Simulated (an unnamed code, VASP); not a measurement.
CoP: results and run times by method

The system is a crystal of composition CoP. A run at the HSE06 level (2 atoms, 5×5×5 k mesh) finished in 84 s in the unnamed code, on one NVIDIA H100 GPU and 2 threads of an AMD EPYC 7R13 (Zen 3).

Cell: 2 atoms, space group P4/mmm, edges of 2.739, 2.739 and 2.960 Å, angles of 90°, 11.11 Å³ per atom. Single points with forces and stress, run with the unnamed code. Settings: spin-polarised.

Method  Basis        k mesh   Gap (eV)  Pressure (GPa)  Net moment (μB)  Wall time  Hardware                                            Notes
PBE     PAW, 420 eV  10×10×9  none      0.0             0.41             2.8 s      2 threads, Intel Xeon 6975P-C (Granite Rapids)      also fields on a grid
r²SCAN  PAW, 500 eV  10×10×9  none      0.9             1.06             19 s       2 threads, Arm Neoverse V1                          also DOS
HF      PAW, 420 eV  5×5×5    none      84.3            1.54             4.8 min    2 threads, AMD EPYC 7571
HSE06   PAW, 420 eV  5×5×5    none      −4.6            0.88             84 s       1 × NVIDIA H100 + 2 threads, AMD EPYC 7R13 (Zen 3)  also bands on a path
PBE0    PAW, 420 eV  5×5×5    none      −10.2           0.45             32 s       1 × NVIDIA H100 + 2 threads, AMD EPYC 7R13 (Zen 3)

No ratio to PBE is drawn for r²SCAN, HSE06 or PBE0, since the runs differ in hardware and settings.

The starting cell is the same as above. Relaxations of cell and atoms, run with VASP 6.6.1. Further output: populations. Settings: plane waves to 600 eV with PAW (Co, P); spin-polarised.

Method        k mesh   Relaxed volume (Å³/atom)  Gap (eV)  Net moment (μB)  Hardware
r²SCAN+rVV10  10×10×9  10.93                     none      0.88             1 MPI rank, Intel Xeon 6975P-C (Granite Rapids)
PBE0          5×5×5    10.49                     none      0.26             4 MPI ranks, Intel Xeon 6975P-C (Granite Rapids)

Each step of the PBE0 (VASP) run was launched with:
    mpirun -np 4 vasp_std > vasp.out

Times are wall-clock times, each measured once on a shared host, where other jobs can slow it. Other jobs may have used the GPU too. The times of the unnamed code are those of a development build of December 2026. With spin, its times can include a search for a lower state. The 5×5×5 mesh is coarse, and a denser one would cost more. Some runs may not have reached the lowest state. Results belong to these settings; their convergence is not shown here.
